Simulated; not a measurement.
# Mg4Se4 at 3 levels of theory: results, times and hardware

Mg4Se4 has 8 atoms, and is taken here as neutral and with spin multiplicity 3, which need not be its ground state. A run at the PBE0-D4/def2-SVP level (200 basis functions) needed 53 s, on 4 threads of an Arm Neoverse V2. Every run below took under five minutes.

Neighbour distances: Mg–Se 2.59 Å, Mg–Mg 3.04 to 3.05 Å. Single points, computed with an electronic-structure code. Settings: def2-SVP (200 functions); unrestricted; no search from other starts. Each run used 4 threads of an Arm Neoverse V2.

| Method | Energy (hartree) | Wall time | Notes |
| --- | --- | --- | --- |
| PBE-D4 | −10403.53727 | 35 s | started from an earlier run |
| r²SCAN-D4 | −10405.34552 | 95 s | started from an earlier run |
| PBE0-D4 | −10403.90719 | 53 s |  |

No ratio to PBE-D4 is drawn for r²SCAN-D4 or PBE0-D4, because of different settings or a start from an earlier run.

The PBE0-D4 run was launched with `dft run in.yaml --threads 4 --pin off --events-out ev --progress --plain --max-ram 4787MiB`.

Times are wall-clock times, each measured once on a host shared with other jobs, which makes it rough. The program was a development build of December 2026, and later builds may differ in speed. Results belong to these settings; their convergence is not shown here.
